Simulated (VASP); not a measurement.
# Timings for OsRu: PBE, r²SCAN and more

The system is a crystal of composition OsRu. A relaxation of cell and atoms at the r²SCAN level (2 atoms, 12×12×7 k mesh) needed 5.8 min in VASP, with 1 MPI rank on an Intel Xeon Platinum 8488C (Sapphire Rapids). Every run below took under ten minutes.

Starting cell: 2 atoms, space group P-6m2, edges of 2.727, 2.727 and 4.300 Å, angles of 90°, 90° and 120°, 13.85 Å³ per atom. Relaxations of cell and atoms, run with VASP 6.6.1. Settings: plane waves to 600 eV with PAW (Os, Ru_pv); no spin polarisation.
- PBE (9×9×4 mesh): 49 s with 1 MPI rank on an AMD EPYC 9R45 (Zen 5); relaxed volume 14.02 Å³/atom, no gap
- PBEsol (18×18×10 mesh): 5.2 min with 1 MPI rank on an AMD EPYC 9R45 (Zen 5); relaxed volume 13.62 Å³/atom, no gap
- r²SCAN (12×12×7 mesh): 5.8 min with 1 MPI rank on an Intel Xeon Platinum 8488C (Sapphire Rapids); relaxed volume 13.80 Å³/atom, no gap

No ratio to PBE is drawn for r²SCAN, since the runs differ in hardware and settings. The time of r²SCAN includes a first step with PBE, which took 14 s.

Each step of the r²SCAN run was launched with `mpirun -np 1 vasp_std > vasp.out`.

Each time is the wall time of a single run on a shared host, where other jobs can slow it. Results belong to these settings; their convergence is not shown here.
